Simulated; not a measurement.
# Timings for MgTl: PBE and r²SCAN

The system is a crystal of composition MgTl. A run at the r²SCAN level (4 atoms, 12×12×4 k mesh) needed 44 s, on 1 thread of an Intel Xeon Platinum 8259CL (Cascade Lake). Every run below took under five minutes.

Starting cell: 4 atoms, space group Cccm, edges of 3.402, 3.402 and 10.528 Å, angles of 90°, 90° and 119.9°, 26.40 Å³ per atom. Relaxation of cell and atoms, run with an electronic-structure code. Settings: plane waves to 420 eV with PAW; a 12×12×4 k mesh; no spin polarisation. PBE took 4.4 min on 1 thread of an Intel Xeon Platinum 8259CL (Cascade Lake). Result: relaxed volume 26.55 Å³/atom, no gap.

Another cell: 4 atoms, space group Cccm, edges of 3.511, 3.511 and 10.041 Å, angles of 90°, 90° and 120.9°, 26.55 Å³ per atom. Single point with forces and stress, computed with an electronic-structure code. Settings: plane waves to 500 eV with PAW; a 12×12×4 k mesh; no spin polarisation. r²SCAN took 44 s on 1 thread of an Intel Xeon Platinum 8259CL (Cascade Lake). Result: no gap, pressure −1.4 GPa.

The r²SCAN run was launched with `dft run input.yaml --threads 1 --pin off --max-ram 2560MiB --backend cpu --events-out ev --progress --plain --runs-dir out`.

Times are wall-clock times, each measured once on a shared host, where other jobs can slow it. The times of the program are those of a development build of December 2026. Results belong to these settings; their convergence is not shown here.
